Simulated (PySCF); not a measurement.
Timings for C4H12O3Si: CAM-B3LYP and PBE0

C4H12O3Si (SMILES COC[SiH](OC)OC) has 20 atoms, and is taken here as neutral and with spin multiplicity 1. An NMR calculation at the PBE0/pcSseg-1 level (203 basis functions) finished in 64 s in PySCF, on 1 thread of an Intel Xeon at 2.7 GHz.

Neighbour distances include: Si–O 1.65 to 1.66 Å, Si–C 1.88 Å, C–O 1.39 to 1.41 Å, Si–H 1.50 Å. NMR calculations, computed with PySCF 2.14.0 (with in-house routines). Settings: pcSseg-1 (203 functions); density fitting. Each run used 1 thread of an Intel Xeon at 2.7 GHz.

Method     Mean C shielding (ppm)  Mean H shielding (ppm)  HOMO–LUMO gap (eV)  Wall time  Notes
CAM-B3LYP  123.8                   27.83                   11.13               87 s
PBE0       126.1                   27.77                   8.69                64 s       also field gradients

No ratio is drawn from the two times, since the runs differ in settings.

Each time is the wall time of a single run on a host shared with other jobs, which makes it rough. Results belong to these settings; their convergence is not shown here.
